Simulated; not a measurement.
# CH4KO at 6 levels of theory: results, times and hardware

CH4KO has 7 atoms, and is taken here with a charge of +1 and with spin multiplicity 1. A run at the CCSD(T)/def2-TZVPPD level (181 basis functions) finished in 29 s, on 2 threads of an Arm Neoverse V2. Every run below took under a minute.

Neighbour distances include: K–O 2.35 Å, K–C 3.41 Å, C–O 1.43 Å, O–H 0.96 Å. Single points, computed with an electronic-structure code. Settings: def2-TZVPPD (181 functions). Hardware for each run: 2 threads of an Arm Neoverse V2.

| Method | Energy (hartree) | Correlation energy (hartree) | HOMO–LUMO gap (eV) | Wall time | Notes |
| --- | --- | --- | --- | --- | --- |
| PBE-D4 | −715.18907 | – | – | 1.8 s |  |
| r²SCAN-D4 | −715.44777 | – | – | 3.7 s |  |
| B3LYP-D4 | −715.56947 | – | – | 2.6 s |  |
| PBE0-D4 | −715.24716 | – | 8.20 | 2.1 s |  |
| ωB97M-V | −715.47018 | – | – | 8.5 s |  |
| CCSD(T) | −714.75491 | −0.63025 | – | 29 s | 7 frozen orbitals |

At the same numerical settings on the same kind of machine, r²SCAN-D4 took about 2.1 times as long as PBE-D4, ωB97M-V about 4.9 times and CCSD(T) about 17 times.

The CCSD(T) run was launched with `dft run in.yaml --threads 2 --pin off --events-out ev --progress --plain --max-ram 5222MiB`.

Times are wall-clock times, each measured once on a shared host, where other jobs can slow it. The program was a development build of December 2026, and later builds may differ in speed. Unless noted, its times include a search for a lower state from other starts. The results hold for the settings shown, and need not be converged.
